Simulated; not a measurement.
# What r²SCAN and CCSD(T) cost for C5H8OSi

C5H8OSi (SMILES C=CC=C([SiH3])C=O) has 15 atoms, and is taken here as neutral and with spin multiplicity 1. A run at the CCSD(T)/def2-SVP level (142 basis functions) needed 27 s, on 2 threads of an Intel Xeon Platinum 8488C (Sapphire Rapids).

Neighbour distances include: Si–C 1.89 Å, C–O 1.21 Å, C–C 1.34 to 1.47 Å, Si–H 1.49 to 1.50 Å. Single points, run with an electronic-structure code. Each one ran with 2 threads of an Intel Xeon Platinum 8488C (Sapphire Rapids).
- MP2 (def2-TZVPP, 340 functions; 11 frozen orbitals): 14 s; energy −559.00658 hartree, correlation energy −1.14715 hartree
- CCSD(T) (def2-SVP, 142 functions; 11 frozen orbitals): 27 s; energy −558.49073 hartree, correlation energy −1.03800 hartree

No ratio is drawn from the two times, since the runs differ in settings.

Another geometry was used too. Neighbour distances include: Si–C 1.89 Å, C–O 1.21 Å, C–C 1.33 to 1.46 Å, Si–H 1.46 Å. Single point, run with an electronic-structure code. Settings: def2-SVP (142 functions); no search from other starts. r²SCAN-D4 took 1.9 s on 2 threads of an Intel Xeon Platinum 8488C (Sapphire Rapids). Result: energy −559.52857 hartree, HOMO–LUMO gap 2.76 eV.

The CCSD(T)/def2-SVP run was launched with `dft run input.yaml --threads 2 --pin off --max-ram 5220MiB --events-out events.jsonl --progress --plain --runs-dir runs`.

Times are wall-clock times, each measured once on a host shared with other jobs, which makes it rough. The program was a development build of December 2026, and later builds may differ in speed. Unless noted, its times include a search for a lower state from other starts. The results hold for the settings shown, and need not be converged.
